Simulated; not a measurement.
# The cost of calculations on BH3S2O

BH3S2O has 7 atoms, and is taken here as neutral and with spin multiplicity 1. A run at the CCSD(T)/def2-TZVPP level (188 basis functions) finished in 67 s, on 2 threads of an Arm Neoverse V1. Every run below took under five minutes.

Neighbour distances: S–S 2.05 Å, B–O 1.20 Å, S–H 1.35 Å, B–H 1.17 Å. No bond of normal length joins BHO and H2S2, which come within 3.31 Å. Single points, computed with an electronic-structure code. Settings: def2-TZVPP (188 functions). Each run used 2 threads of an Arm Neoverse V1.

| Method | Energy (hartree) | Correlation energy (hartree) | HOMO–LUMO gap (eV) | Wall time | Notes |
| --- | --- | --- | --- | --- | --- |
| PBE-D4 | −897.90523 | – | – | 2.9 s |  |
| r²SCAN-D4 | −898.25263 | – | – | 4.5 s |  |
| B3LYP-D4 | −898.41648 | – | – | 5.5 s |  |
| PBE0-D4 | −897.96843 | – | 6.54 | 6.0 s |  |
| ωB97M-V | −898.28469 | – | – | 13 s |  |
| CCSD(T) | −897.22081 | −0.76277 | – | 67 s | 12 frozen orbitals |

With matching settings and hardware, r²SCAN-D4 took about 1.6 times as long as PBE-D4, ωB97M-V about 4.5 times and CCSD(T) about 23 times. No ratio to PBE-D4 is drawn for B3LYP-D4 or PBE0-D4, because of possibly different loads on the hosts.

The CCSD(T) run was launched with `dft run in.yaml --threads 2 --pin off --events-out ev --progress --plain --max-ram 4352MiB`.

Times are wall-clock times, each measured once on a shared host, where other jobs can slow it. The times of the program are those of a development build of December 2026. Unless noted, its times include a search for a lower state from other starts. Results belong to these settings; their convergence is not shown here.
